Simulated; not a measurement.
# What PBE and r²SCAN cost for WO2I2

The system is a crystal of composition WO2I2. A run at the r²SCAN level (5 atoms, 12×12×12 k mesh) finished in 4.5 min, on 1 thread of an Arm Neoverse V1. Every run below took under five minutes.

Starting cell: 5 atoms, space group Immm, edges of 6.501 Å, angles of 146.6°, 130.8° and 60.8°, 22.68 Å³ per atom. Relaxation of cell and atoms, computed with an electronic-structure code. Settings: plane waves to 420 eV with PAW; a 4×4×4 k mesh; no spin polarisation. PBE took 82 s on 1 thread of an Arm Neoverse V2. Result: relaxed volume 29.54 Å³/atom, no gap.

Another cell: 5 atoms, space group Immm, edges of 8.744 Å, angles of 155.2°, 154.2° and 36.1°, 24.34 Å³ per atom. Single point with forces, stress, populations, fields on a grid and field gradients, run with an electronic-structure code. Settings: plane waves to 500 eV with PAW; a 12×12×12 k mesh; no spin polarisation. r²SCAN took 4.5 min on 1 thread of an Arm Neoverse V1. Result: no gap, pressure −1.2 GPa, largest force 0.209 eV/Å.

The r²SCAN run was launched with `dft run input.yaml --threads 1 --pin off --max-ram 3072MiB --backend cpu --events-out ev --progress --plain --runs-dir out`.

Times are wall-clock times, each measured once on a shared host, where other jobs can slow it. The times of the program are those of a development build of December 2026. The 4×4×4 mesh is coarse, and a denser one would cost more. The results hold for the settings shown, and need not be converged.
